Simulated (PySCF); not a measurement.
# What CAM-B3LYP and PBE0 cost for C7H10S

C7H10S (SMILES CC(=S)C1C=C(C)C1) has 18 atoms, and is taken here as neutral and with spin multiplicity 1. A TDDFT calculation at the PBE0/def2-SVPD level (247 basis functions) took 53 s in PySCF, on 1 thread of an Intel Xeon Platinum 8375C (Ice Lake). Every run below took under five minutes.

Neighbour distances: C–S 1.63 Å, C–C 1.33 to 1.57 Å, C–H 1.07 to 1.09 Å. TDDFT calculation with polarisability, run with PySCF 2.14.0 (with in-house routines). Settings: def2-SVPD (247 functions); density fitting. PBE0 (6 singlets and 2 triplets) took 53 s on 1 thread of an Intel Xeon Platinum 8375C (Ice Lake). Result: lowest singlet excitation 2.55 eV, HOMO–LUMO gap 4.30 eV.

Another geometry was used too. Neighbour distances: C–S 1.63 Å, C–C 1.34 to 1.57 Å, C–H 1.09 to 1.10 Å. TDDFT calculation with polarisability, run with PySCF 2.14.0 (with in-house routines). Settings: def2-SVPD (247 functions); density fitting; continuum solvent, chloroform. CAM-B3LYP (6 singlets) took 1.8 min on 1 thread of an Arm Neoverse N1. Result: lowest singlet excitation 2.68 eV, HOMO–LUMO gap 6.88 eV.

Times are wall-clock times, each measured once on a host shared with other jobs, which makes it rough. The results hold for the settings shown, and need not be converged.
